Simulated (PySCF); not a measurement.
Timings for CePH3: M06-L and B3LYP

CePH3 has 5 atoms, and is taken here with a charge of +3 and with spin multiplicity 1. A run at the B3LYP level (66 basis functions) finished in 1.7 s in PySCF, on 2 threads of an Arm Neoverse V2, building on an earlier run. Every run below took under ten seconds.

Neighbour distances: Ce–P 3.04 Å, P–H 1.43 Å. Single points with forces, run with PySCF 2.14.0. Settings: Ce lcecp-1-SVP with ECP47, P def2-SVP, H def2-SVP (66 functions); density fitting; one f electron in the core, outside the multiplicity; started from an earlier run. Hardware for each run: 2 threads of an Arm Neoverse V2.

Method  Energy (hartree)  HOMO–LUMO gap (eV)  Wall time
M06-L   −374.00779        3.20                2.8 s
B3LYP   −374.02258        3.89                1.7 s

No ratio is drawn from the two times, because of a start from an earlier run.

The B3LYP run was launched with:
    OMP_NUM_THREADS=2 python run.py

Times are wall-clock times, each measured once on a shared host, where other jobs can slow it. Results belong to these settings; their convergence is not shown here.
